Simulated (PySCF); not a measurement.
# BSiH6: results and run times by method

BSiH6 (SMILES [BH3-][SiH3]) has 8 atoms, and is taken here with a charge of −1 and with spin multiplicity 1. An NMR calculation at the PBE0/pcSseg-1 level (71 basis functions) needed 1.7 s in PySCF, on 1 thread of an Arm Neoverse V1. Every run below took under ten seconds.

Neighbour distances: B–Si 2.02 Å, Si–H 1.53 Å, B–H 1.24 Å. NMR calculation, computed with PySCF 2.14.0 (with in-house routines). Settings: pcSseg-1 (71 functions); density fitting. PBE0 took 1.7 s on 1 thread of an Arm Neoverse V1. Result: mean H shielding 29.87 ppm, HOMO–LUMO gap 8.37 eV.

The geometry is the same as above. Single point, run with PySCF 2.14.0 (with in-house routines). Settings: ma-def2-TZVP (112 functions); density fitting. ωB97X-D3(BJ) took 1.6 s on 1 thread of an Arm Neoverse V1. Result: energy −318.05082 hartree, HOMO–LUMO gap 8.01 eV.

Each time is the wall time of a single run on a shared host, where other jobs can slow it. The results hold for the settings shown, and need not be converged.
